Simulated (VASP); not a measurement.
# How long does r²SCAN take for In4Cl?

The system is a crystal of composition In4Cl. A run at the r²SCAN level (10 atoms, 4×4×8 k mesh) needed 35 min in VASP, with 1 MPI rank on an Intel Xeon.

Cell: 10 atoms, space group P4/nbm, edges of 8.177, 8.177 and 4.354 Å, angles of 90°, 29.11 Å³ per atom. Single points with forces and stress, computed with VASP 6.6.1. Settings: a 4×4×8 k mesh; no spin polarisation.

| Method | Basis | Gap (eV) | Pressure (GPa) | Largest force (eV/Å) | Wall time | Hardware | Notes |
| --- | --- | --- | --- | --- | --- | --- | --- |
| PBE | PAW (Cl, In_d), 500 eV | none | −0.1 | 0.006 | 8.4 min | 1 MPI rank, AMD EPYC (Zen 5) |  |
| r²SCAN | PAW (Cl, In_d), 550 eV | none | −1.4 | 0.022 | 35 min | 1 MPI rank, Intel Xeon | also fields on a grid |

No ratio is drawn from the two times, since the runs differ in hardware and settings. The time of r²SCAN includes a first step with PBE, which took 12 min.

Each step of the r²SCAN run was launched with `mpirun -np 1 vasp_std > vasp.out`.

Each time is the wall time of a single run on a host shared with other jobs, which makes it rough. The results hold for the settings shown, and need not be converged.
